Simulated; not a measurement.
# The cost of calculations on Bi4O4IBr3

The system is a crystal of composition Bi4O4IBr3. A run at the HSE06 level (12 atoms, 4×4×2 k mesh) finished in 3.0 min, on 4 threads of an Arm Neoverse V1. Every run below took under five minutes.

Cell: 12 atoms, space group P4mm, edges of 5.539, 5.539 and 8.766 Å, angles of 90°, 22.41 Å³ per atom. Single points with bands on a path, computed with an electronic-structure code. Settings: no spin polarisation. Each run used 4 threads of an Arm Neoverse V1.
- PBEsol (plane waves to 420 eV with PAW; 4×4×2 mesh; also forces and stress): 8.3 s; gap 1.98 eV, pressure 0.0 GPa, largest force 0.003 eV/Å
- r²SCAN (plane waves to 500 eV with PAW; 6×6×4 mesh; also forces and stress): 44 s; gap 2.45 eV, pressure 1.3 GPa, largest force 0.136 eV/Å
- HSE06 (plane waves to 420 eV with PAW; 4×4×2 mesh): 3.0 min; gap 2.91 eV

No ratio to PBEsol is drawn for r²SCAN or HSE06, since the runs differ in settings. From PBEsol to HSE06 the gap goes from 1.98 to 2.91 eV.

The HSE06 run was launched with `dft run input.yaml --threads 4 --pin off --max-ram 10240MiB --backend cpu --events-out ev --progress --plain --runs-dir out`.

Times are wall-clock times, each measured once on a host shared with other jobs, which makes it rough. The program was a development build of December 2026, and later builds may differ in speed. Gaps are read on the k mesh, which can miss the band edges. Results belong to these settings; their convergence is not shown here.
